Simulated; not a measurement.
# How long does r²SCAN take for BaZr7O15?

The system is a periodic cell of composition BaZr7O15. A relaxation of cell and atoms at the r²SCAN level (23 atoms, 2×4×4 k mesh) needed 4.1 min, on 8 threads of an Intel Xeon Platinum 8375C (Ice Lake). Every run below took under five minutes.

Starting cell: 23 atoms, space group P1, edges of 10.124, 5.062 and 5.203 Å, angles of 90°, 11.59 Å³ per atom. Relaxations of cell and atoms, run with an electronic-structure code. Settings: a 2×4×4 k mesh; no spin polarisation.

| Method | Basis | Relaxed volume (Å³/atom) | Gap (eV) | Wall time | Hardware |
| --- | --- | --- | --- | --- | --- |
| PBE | PAW (an earlier set), 420 eV | 12.41 | 3.54 | 2.7 min | 8 threads, Intel Xeon Platinum 8259CL (Cascade Lake) |
| PBEsol | PAW (an earlier set), 420 eV | 12.02 | 3.56 | 2.7 min | 8 threads, Intel Xeon Platinum 8259CL (Cascade Lake) |
| r²SCAN | PAW (an earlier set), 500 eV | 12.22 | 4.04 | 4.1 min | 8 threads, Intel Xeon Platinum 8375C (Ice Lake) |

No ratio to PBE is drawn for r²SCAN, since the runs differ in hardware and settings.

The r²SCAN run was launched with `dft run input.yaml --threads 8 --pin off --max-ram 24576MiB --backend cpu --events-out ev --progress --plain --runs-dir out`.

Times are wall-clock times, each measured once on a host shared with other jobs, which makes it rough. The program was a development build of December 2026, and later builds may differ in speed. Gaps are read on the k mesh, which can miss the band edges. Results belong to these settings; their convergence is not shown here.
